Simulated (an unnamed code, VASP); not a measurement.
# Ge15H12 at 2 levels of theory: results, times and hardware

The system is a wire of composition Ge15H12. A run at the HSE06 level (27 atoms, 1×1×6 k mesh) finished in 24 s in the unnamed code, on one NVIDIA GB200 GPU and 8 threads of an Arm Neoverse V2.

Cell: 27 atoms, edges of 20.600, 20.600 and 4.013 Å, angles of 90°. Single point with forces, populations and analysis of states, computed with the unnamed code. Settings: plane waves to 420 eV with PAW; a 1×1×6 k mesh; no spin polarisation. HSE06 took 24 s on one NVIDIA GB200 GPU and 8 threads of an Arm Neoverse V2. Result: gap 2.33 eV, largest force 0.321 eV/Å.

The cell is the same as above. Single point with forces and stress, run with VASP 6.6.1. Settings: plane waves to 520 eV with PAW (Ge_d, H); a 1×1×8 k mesh; no spin polarisation. PBEsol result: gap 1.65 eV, largest force 0.035 eV/Å.

A busy host probably lengthened the run of PBEsol.

The HSE06 run was launched with `dft run in.yaml --threads 8 --pin off --max-ram 118750MiB --runs-dir r --events-out ev --progress --plain --backend cuda --devices 0, --max-vram 170GiB`.

Each time is the wall time of a single run on a shared host, where other jobs can slow it. Other jobs may have used the GPU too. The times of the unnamed code are those of a development build of December 2026. Gaps lie between the cell's highest filled and lowest empty level on the k mesh. Results belong to these settings; their convergence is not shown here.
